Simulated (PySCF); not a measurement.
# C7H8F2O at 2 levels of theory: results, times and hardware

C7H8F2O (SMILES C=CC1CC(F)(C(=O)F)C1) has 18 atoms, and is taken here as neutral and with spin multiplicity 1. An NMR calculation at the B3LYP/pcSseg-1 level (210 basis functions) took 46 s in PySCF, on 1 thread of an Intel Xeon Platinum 8259CL (Cascade Lake).

Neighbour distances: C–F 1.33 to 1.36 Å, C–O 1.19 Å, C–C 1.33 to 1.55 Å, C–H 1.09 to 1.10 Å. NMR calculations, computed with PySCF 2.14.0 (with in-house routines). Settings: pcSseg-1 (210 functions); density fitting. Each run used 1 thread of an Intel Xeon Platinum 8259CL (Cascade Lake).

| Method | Mean C shielding (ppm) | Mean H shielding (ppm) | HOMO–LUMO gap (eV) | Wall time | Notes |
| --- | --- | --- | --- | --- | --- |
| B3LYP | 85.2 | 27.64 | 6.30 | 46 s |  |
| PBE0 | 90.9 | 27.29 | 6.70 | 48 s | continuum solvent, water |

No ratio is drawn from the two times, since the runs differ in settings.

Each time is the wall time of a single run on a shared host, where other jobs can slow it. The results hold for the settings shown, and need not be converged.
